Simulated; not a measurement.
# C2H3AlClFO: results and run times by method

C2H3AlClFO has 9 atoms, and is taken here as neutral and with spin multiplicity 1. A run at the CCSD(T)/def2-TZVPP level (250 basis functions) took 41 s, on 4 threads of an Intel Xeon 6975P-C (Granite Rapids).

Neighbour distances include: C–Cl 1.81 Å, Al–O 1.74 Å, Al–C 1.94 to 2.27 Å, C–F 1.36 Å. Single points, computed with an electronic-structure code. Each one ran with 4 threads of an Intel Xeon 6975P-C (Granite Rapids).

| Method | Basis | Energy (hartree) | Correlation energy (hartree) | HOMO–LUMO gap (eV) | Dipole (D) | Wall time | Notes |
| --- | --- | --- | --- | --- | --- | --- | --- |
| BLYP-D4 | def2-TZVPP (250 functions) | −955.83544 | – | 4.50 | – | 1.2 s |  |
| revPBE-D4 | def2-TZVPP (250 functions) | −955.67482 | – | 4.59 | – | 1.2 s |  |
| B97M-V | def2-TZVPP (250 functions) | −955.64039 | – | 5.07 | – | 3.8 s |  |
| r²SCAN-D4 | def2-TZVPP (250 functions) | −955.69596 | – | 5.18 | 4.16 | 2.6 s | also forces |
| HSE06-D4 | def2-TZVPP (250 functions) | −955.31964 | – | 5.87 | – | 2.3 s |  |
| PBE0-D4 | def2-TZVPP (250 functions) | −955.34525 | – | 6.64 | – | 1.9 s |  |
| ωB97X-V | def2-TZVPP (250 functions) | −955.68409 | – | 10.92 | – | 4.2 s |  |
| B2PLYP | def2-TZVPP (250 functions) | −955.45440 | – | – | – | 3.5 s | 14 frozen orbitals |
| MP2 | def2-QZVPP (458 functions) | −954.54267 | −1.16249 | – | – | 14 s | 14 frozen orbitals |
| RPA@PBE | def2-TZVPP (250 functions) | −954.96434 | −1.69076 | – | – | 3.8 s | 14 frozen orbitals |
| CCSD(T) | def2-TZVPP (250 functions) | −954.49850 | −1.14933 | – | – | 41 s | 14 frozen orbitals |

On like hardware and at like settings, B2PLYP/def2-TZVPP took about 2.9 times as long as BLYP-D4/def2-TZVPP, RPA@PBE/def2-TZVPP about 3.1 times and CCSD(T)/def2-TZVPP about 34 times. No ratio to BLYP-D4/def2-TZVPP is drawn for r²SCAN-D4/def2-TZVPP or MP2/def2-QZVPP, since the runs differ in settings.

The CCSD(T)/def2-TZVPP run was launched with `dft run in.yaml --threads 4 --pin off --events-out ev --progress --plain --max-ram 10444MiB`.

Each time is the wall time of a single run on a host shared with other jobs, which makes it rough. The program was a development build of December 2026, and later builds may differ in speed. Unless noted, its times include a search for a lower state from other starts. Results belong to these settings; their convergence is not shown here.
